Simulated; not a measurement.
# C3H11BSe: results and run times by method

C3H11BSe (SMILES CC(C)[BH2-][SeH2+]) has 16 atoms, and is taken here as neutral and with spin multiplicity 1. A run at the r²SCAN-D4/def2-SVP level (143 basis functions) needed 3.0 s, on 2 threads of an Arm Neoverse V2. Every run below took under ten seconds.

Neighbour distances include: B–Se 2.24 Å, C–C 1.53 Å, B–C 1.61 Å, Se–H 1.45 Å. Single points, computed with an electronic-structure code. Each one ran with 2 threads of an Arm Neoverse V2.

| Method | Basis | Energy (hartree) | HOMO–LUMO gap (eV) | Wall time | Notes |
| --- | --- | --- | --- | --- | --- |
| r²SCAN-D4 | def2-SVP (143 functions) | −2546.81532 | 5.34 | 3.0 s | no search from other starts |
| HF | STO-3G (49 functions) | −2516.53103 | – | 0.26 s |  |

No cost ratio is given, since the runs differ in settings.

The r²SCAN-D4/def2-SVP run was launched with `dft run input.yaml --threads 2 --pin off --max-ram 6090MiB --events-out events.jsonl --progress --plain --runs-dir runs`.

Each time is the wall time of a single run on a shared host, where other jobs can slow it. The program was a development build of December 2026, and later builds may differ in speed. Unless noted, its times include a search for a lower state from other starts. The results hold for the settings shown, and need not be converged.
